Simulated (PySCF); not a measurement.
# What CAM-B3LYP and PBE0 cost for C4H13AlP2

C4H13AlP2 (SMILES C=CC[P+](C)([AlH3-])P) has 20 atoms, and is taken here as neutral and with spin multiplicity 1. An NMR calculation at the PBE0/pcSseg-1 level (205 basis functions) finished in 61 s in PySCF, on 1 thread of an Arm Neoverse N1. Every run below took under five minutes.

Neighbour distances include: P–P 2.21 Å, Al–P 2.47 Å, C–P 1.83 to 1.84 Å, C–C 1.33 to 1.50 Å. NMR calculations, run with PySCF 2.14.0 (with in-house routines). Settings: pcSseg-1 (205 functions); density fitting. Hardware for each run: 1 thread of an Arm Neoverse N1.
- CAM-B3LYP: 79 s; mean C shielding 103.3 ppm, mean H shielding 27.99 ppm, HOMO–LUMO gap 8.99 eV
- PBE0 (continuum solvent, chloroform): 61 s; mean C shielding 106.0 ppm, mean H shielding 27.79 ppm, HOMO–LUMO gap 6.83 eV

No cost ratio is given, since the runs differ in settings.

Each time is the wall time of a single run on a shared host, where other jobs can slow it. The results hold for the settings shown, and need not be converged.
